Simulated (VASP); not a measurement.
# CsAgSeCl at 2 levels of theory: results, times and hardware

The system is a crystal of composition CsAgSeCl. A run at the HSE06 level (8 atoms, 3×3×2 k mesh) needed 19 min in VASP, with 4 MPI ranks on an Intel Xeon Platinum 8488C (Sapphire Rapids).

Cell: 8 atoms, space group Cmcm, edges of 4.599, 7.801 and 7.271 Å, angles of 90°, 90° and 72.9°, 31.16 Å³ per atom. Single points with forces and stress, computed with VASP 6.6.1. Settings: no spin polarisation.
- PBE (plane waves to 500 eV with PAW (Ag, Cl, Cs_sv, Se); 8×8×5 mesh): 9.0 min with 1 MPI rank on an AMD EPYC (Zen 5); no gap, pressure 1.8 GPa, largest force 1.070 eV/Å
- HSE06 (plane waves to 400 eV with PAW (Ag, Cl, Cs_sv, Se); 3×3×2 mesh): 19 min with 4 MPI ranks on an Intel Xeon Platinum 8488C (Sapphire Rapids); no gap, pressure 1.2 GPa, largest force 0.900 eV/Å

No ratio is drawn from the two times, since the runs differ in hardware and settings. The forces show that the atoms are well away from equilibrium. The time of HSE06 includes a first step with PBE, which took 19 s.

Each step of the HSE06 run was launched with `mpirun -np 4 vasp_std > vasp.out`.

Times are wall-clock times, each measured once on a shared host, where other jobs can slow it. The 3×3×2 mesh is coarse, and a denser one would cost more. The results hold for the settings shown, and need not be converged.
